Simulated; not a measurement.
How long does PBE0 take for Ta2Cd2O7?

The system is a periodic cell of composition Ta2Cd2O7. A run at the PBE0 level (22 atoms, 4×4×4 k mesh) took 73 s, on 6 threads of an AMD EPYC 9R45 (Zen 5). Every run below took under five minutes.

Starting cell: 22 atoms, space group Fd-3m, edges of 7.340 Å, angles of 60°, 12.71 Å³ per atom. Relaxations of the atoms, computed with an electronic-structure code. Further output: populations and field gradients. Settings: a 4×4×4 k mesh; no spin polarisation. Each one ran with 4 threads of an Arm Neoverse N1.

Method  Basis        Gap (eV)  Wall time
PBE     PAW, 420 eV  2.13      37 s
r²SCAN  PAW, 500 eV  2.66      88 s

No cost ratio is given, since the runs differ in settings.

Another cell: 22 atoms, space group Fd-3m, edges of 7.347 Å, angles of 60°, 12.75 Å³ per atom. Single point with forces, stress, DOS, Bader charges, populations and fields on a grid, computed with an electronic-structure code. Settings: plane waves to 420 eV with PAW (an earlier set); a 4×4×4 k mesh; no spin polarisation. PBE0 took 73 s on 6 threads of an AMD EPYC 9R45 (Zen 5). Result: gap 4.36 eV, pressure −0.5 GPa, largest force 0.116 eV/Å.

The PBE0 run was launched with:
    dft run input.yaml --threads 6 --pin off --max-ram 14336MiB --backend cpu --events-out ev --progress --plain --runs-dir out

Each time is the wall time of a single run on a shared host, where other jobs can slow it. The times of the program are those of a development build of December 2026. Gaps are read on the k mesh, which can miss the band edges. Results belong to these settings; their convergence is not shown here.
